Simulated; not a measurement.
# Timings for C6H10B2: HF and r²SCAN

C6H10B2 (SMILES BC1C=CC2C(B)C12) has 18 atoms, and is taken here as neutral and with spin multiplicity 1. A run at the r²SCAN-D4/def2-SVP level (162 basis functions) needed 2.6 s, on 4 threads of an Arm Neoverse V2. Every run below took under ten seconds.

Neighbour distances: C–C 1.34 to 1.55 Å, B–C 1.53 to 1.57 Å, C–H 1.08 to 1.09 Å, B–H 1.17 Å. Single points, run with an electronic-structure code. Hardware for each run: 4 threads of an Arm Neoverse V2.
- r²SCAN-D4 (def2-SVP, 162 functions; no search from other starts): 2.6 s; energy −283.87233 hartree
- HF (STO-3G, 50 functions): 0.22 s; energy −278.91863 hartree

No ratio is drawn from the two times, since the runs differ in settings.

The r²SCAN-D4/def2-SVP run was launched with `dft run input.yaml --threads 4 --pin off --max-ram 7830MiB --events-out events.jsonl --progress --plain --runs-dir runs`.

Times are wall-clock times, each measured once on a shared host, where other jobs can slow it. The times of the program are those of a development build of December 2026. Unless noted, its times include a search for a lower state from other starts. The results hold for the settings shown, and need not be converged.
